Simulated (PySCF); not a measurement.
# C6H8N4O: results and run times by method

C6H8N4O (SMILES CNc1nccnc1C(N)=O) has 19 atoms, and is taken here as neutral and with spin multiplicity 1. An NMR calculation at the B3LYP/pcSseg-1 level (227 basis functions) took 78 s in PySCF, on 1 thread of an Intel Xeon at 2.3 GHz. Every run below took under five minutes.

Neighbour distances include: C–O 1.23 Å, C–N 1.32 to 1.44 Å, C–C 1.39 to 1.48 Å, N–H 1.01 to 1.02 Å. NMR calculations, computed with PySCF 2.14.0 (with in-house routines). Settings: pcSseg-1 (227 functions); density fitting. Hardware for each run: 1 thread of an Intel Xeon at 2.3 GHz.

| Method | Mean C shielding (ppm) | Mean H shielding (ppm) | HOMO–LUMO gap (eV) | Wall time |
| --- | --- | --- | --- | --- |
| PBE | 57.3 | 25.64 | 2.73 | 1.8 min |
| B3LYP | 53.0 | 25.82 | 4.18 | 78 s |
| PBE0 | 58.8 | 25.66 | 4.54 | 85 s |

No ratio to PBE is drawn for B3LYP or PBE0, because of possibly different loads on the hosts. A busy host probably lengthened the runs of B3LYP and PBE0.

Each time is the wall time of a single run on a host shared with other jobs, which makes it rough. Results belong to these settings; their convergence is not shown here.
